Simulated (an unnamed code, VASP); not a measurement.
# What PBE and r²SCAN cost for CsVS3

The system is a crystal of composition CsVS3. A relaxation of cell and atoms at the r²SCAN level (5 atoms, 8×8×8 k mesh) finished in 56 min in VASP, with 1 MPI rank on an AMD EPYC (Zen 5).

Starting cell: 5 atoms, space group Pm-3m, edges of 5.385 Å, angles of 90°, 31.24 Å³ per atom. Relaxation of cell and atoms, run with VASP 6.6.1. Further output: populations. Settings: plane waves to 550 eV with PAW (Cs_sv, S, V_sv); an 8×8×8 k mesh; spin-polarised. r²SCAN took 56 min with 1 MPI rank on an AMD EPYC (Zen 5). Result: relaxed volume 32.39 Å³/atom, no gap, net moment 2.25 μB.

The time of r²SCAN includes a first relaxation with PBE, which took 12 min.

Another cell: 5 atoms, space group Pm-3m, edges of 4.760 Å, angles of 90°, 21.57 Å³ per atom. Single point with forces and stress, computed with the unnamed code. Settings: plane waves to 420 eV with PAW; a 4×4×4 k mesh; no spin polarisation; PBE. Result: no gap, pressure 0.6 GPa.

Each step of the r²SCAN run was launched with `mpirun -np 1 vasp_std > vasp.out`.

Times are wall-clock times, each measured once on a shared host, where other jobs can slow it. The unnamed code was a development build of December 2026. The results hold for the settings shown, and need not be converged.
